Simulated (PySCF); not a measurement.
# What ωB97X-D and PBE0 cost for C10H20O2Si

C10H20O2Si (SMILES C=C[Si](C=C)(OC(C)C)OC(C)C) has 33 atoms, and is taken here as neutral and with spin multiplicity 1. An NMR calculation at the PBE0/pcSseg-1 level (328 basis functions) finished in 2.7 min in PySCF, on 2 threads of an Intel Xeon Platinum 8175M (Skylake). Every run below took under five minutes.

Neighbour distances include: Si–O 1.66 to 1.67 Å, Si–C 1.86 to 1.87 Å, C–O 1.41 to 1.42 Å, C–C 1.34 to 1.52 Å. NMR calculations, computed with PySCF 2.14.0 (with in-house routines). Settings: pcSseg-1 (328 functions); density fitting. Each one ran with 2 threads of an Intel Xeon Platinum 8175M (Skylake).

| Method | Mean C shielding (ppm) | Mean H shielding (ppm) | HOMO–LUMO gap (eV) | Wall time | Notes |
| --- | --- | --- | --- | --- | --- |
| PBE0 | 102.6 | 28.23 | 7.08 | 2.7 min | also field gradients and fields on a grid |
| ωB97X-D | 102.6 | 28.36 | 10.77 | 2.4 min |  |

No cost ratio is given, since the runs differ in settings.

Each time is the wall time of a single run on a shared host, where other jobs can slow it. The results hold for the settings shown, and need not be converged.
